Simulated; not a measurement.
Timings for Ge5Te5: PBE and r²SCAN

Ge5Te5 has 10 atoms, and is taken here as neutral and with spin multiplicity 3, which need not be its ground state. A run at the r²SCAN-D4/def2-SVP level (290 basis functions) needed 3.5 min, on 4 threads of an Arm Neoverse V1, building on an earlier run. Every run below took under five minutes.

Neighbour distances: Ge–Te 2.56 to 3.11 Å, Ge–Ge 2.58 to 2.96 Å. Single points, run with an electronic-structure code. Settings: def2-SVP (290 functions); unrestricted; no search from other starts; core potential. Each one ran with 4 threads of an Arm Neoverse V1.

Method     Energy (hartree)  Wall time  Notes
PBE-D4     −11722.59832      83 s
r²SCAN-D4  −11724.63379      3.5 min    started from an earlier run

No ratio is drawn from the two times, since the runs differ in settings.

The r²SCAN-D4 run was launched with:
    dft run in.yaml --threads 4 --pin off --events-out ev --progress --plain --max-ram 6963MiB

Times are wall-clock times, each measured once on a shared host, where other jobs can slow it. The program was a development build of December 2026, and later builds may differ in speed. The results hold for the settings shown, and need not be converged.
